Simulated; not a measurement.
# What r²SCAN and CCSD(T) cost for GeH2SO

GeH2SO (SMILES [O]=[GeH][SH]) has 5 atoms, and is taken here as neutral and with spin multiplicity 1. A run at the CCSD(T)/def2-TZVPP level (149 basis functions) finished in 22 s, on 1 thread of an Arm Neoverse V1. Every run below took under a minute.

Neighbour distances: Ge–S 2.19 Å, Ge–O 1.58 Å, Ge–H 1.54 Å, S–H 1.33 Å. Single points, run with an electronic-structure code. Each run used 1 thread of an Arm Neoverse V1.

| Method | Basis | Energy (hartree) | Wall time | Notes |
| --- | --- | --- | --- | --- |
| r²SCAN-D4 | def2-SVP (74 functions) | −2551.09636 | 2.0 s | no search from other starts |
| HF | STO-3G (34 functions) | −2519.88184 | 0.22 s |  |

No cost ratio is given, since the runs differ in settings.

Neighbour distances at the start: Ge–S 2.20 Å, Ge–O 1.81 Å, Ge–H 1.53 Å, S–H 1.40 Å. Geometry optimisation, run with an electronic-structure code. Settings: def2-SVP (74 functions). B3LYP took 20 s on 1 thread of an Arm Neoverse V2. Result: energy −2551.22537 hartree, dipole 4.34 D.

Another geometry was used too. Neighbour distances: Ge–S 2.21 Å, Ge–O 1.64 Å, Ge–H 1.55 Å, S–H 1.35 Å. Single point, computed with an electronic-structure code. Settings: def2-TZVPP (149 functions). CCSD(T) (15 frozen orbitals) took 22 s on 1 thread of an Arm Neoverse V1. Result: energy −2549.66785 hartree, correlation energy −0.71425 hartree.

The CCSD(T)/def2-TZVPP run was launched with `dft run input.yaml --threads 1 --pin off --max-ram 2610MiB --events-out events.jsonl --progress --plain --runs-dir runs`.

Each time is the wall time of a single run on a shared host, where other jobs can slow it. The times of the program are those of a development build of December 2026. Unless noted, its times include a search for a lower state from other starts. Results belong to these settings; their convergence is not shown here.
